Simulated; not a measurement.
# The cost of calculations on C2H7ClFNOSi

C2H7ClFNOSi has 14 atoms, and is taken here as neutral and with spin multiplicity 1. A geometry optimisation at the B3LYP-D4/6-31G level (85 basis functions) needed 2.2 min, on 1 thread of an Arm Neoverse V1. Every run below took under five minutes.

Neighbour distances at the start include: Si–Cl 2.13 Å, Si–F 1.59 Å, Si–O 1.68 Å, Si–N 1.82 Å. Geometry optimisation, computed with an electronic-structure code. Settings: 6-31G (85 functions). B3LYP-D4 took 2.2 min on 1 thread of an Arm Neoverse V1. Result: energy −1059.96726 hartree, dipole 2.36 D.

Neighbour distances at the start include: Si–Cl 2.13 Å, Si–F 1.59 Å, Si–O 1.68 Å, Si–N 1.82 Å. Geometry optimisation, run with an electronic-structure code. Settings: STO-3G (50 functions). r²SCANh-D4 took 2.5 min on 1 thread of an Arm Neoverse V2. Result: energy −1047.38307 hartree, dipole 1.58 D.

The B3LYP-D4/6-31G run was launched with `dft run input.yaml --threads 1 --pin off --max-ram 2048MiB --backend cpu --events-out ev --progress --plain --runs-dir out`.

Times are wall-clock times, each measured once on a shared host, where other jobs can slow it. The program was a development build of December 2026, and later builds may differ in speed. Unless noted, its times include a search for a lower state from other starts. Results belong to these settings; their convergence is not shown here.
